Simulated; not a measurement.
Timings for B3: PBE, CCSD(T) and more

B3 has 3 atoms, and is taken here with a charge of −1 and with spin multiplicity 5, which need not be its ground state. A run at the CCSD(T)/def2-TZVPPD level (111 basis functions) needed 3.6 s, on 4 threads of an AMD EPYC 7R43 (Zen 3), building on an earlier run. Every run below took under ten seconds.

Neighbour distances: B–B 1.70 Å. Single points, run with an electronic-structure code. Settings: unrestricted. Hardware for each run: 4 threads of an AMD EPYC 7R43 (Zen 3).

Method        Basis                        Energy (hartree)  Correlation energy (hartree)  Wall time  Notes
PBE-D4        def2-TZVPD (111 functions)   −74.18122         –                             0.95 s     no search from other starts; started from an earlier run
revPBE-D4     def2-TZVPD (111 functions)   −74.29661         –                             1.5 s      no search from other starts; started from an earlier run
B97M-V        def2-TZVPD (111 functions)   −74.34032         –                             2.5 s      no search from other starts; started from an earlier run
r²SCAN-D4     def2-TZVPD (111 functions)   −74.25412         –                             2.6 s      no search from other starts; started from an earlier run
HF            STO-3G (15 functions)        −72.57774         –                             0.10 s     no search from other starts
CAM-B3LYP-D4  def2-TZVPD (111 functions)   −74.23136         –                             1.3 s      no search from other starts; started from an earlier run
HSE06-D4      def2-TZVPD (111 functions)   −74.18688         –                             1.2 s      no search from other starts; started from an earlier run
PBE0-D4       def2-TZVPD (111 functions)   −74.19244         –                             1.7 s      started from an earlier run
B2PLYP        def2-TZVPD (111 functions)   −74.21249         –                             1.2 s      3 frozen orbitals; no search from other starts; started from an earlier run
MP2           def2-TZVPD (111 functions)   −74.04132         −0.22628                      0.75 s     3 frozen orbitals; no search from other starts; started from an earlier run
RPA@PBE       def2-TZVPD (111 functions)   −74.23829         −0.44671                      1.6 s      3 frozen orbitals; no search from other starts; started from an earlier run
CCSD(T)       def2-TZVPPD (111 functions)  −74.08784         −0.27280                      3.6 s      3 frozen orbitals; no search from other starts; started from an earlier run

No ratio to PBE-D4/def2-TZVPD is drawn for the higher levels, because of different settings or a start from an earlier run. The highest filled level lies above zero in at least one run, where the extra charge is then held only by the finite basis.

The CCSD(T)/def2-TZVPPD run was launched with:
    dft run in.yaml --threads 4 --pin off --events-out ev --progress --plain --max-ram 3916MiB

Each time is the wall time of a single run on a host shared with other jobs, which makes it rough. The times of the program are those of a development build of December 2026. Unless noted, its times include a search for a lower state from other starts. The results hold for the settings shown, and need not be converged.
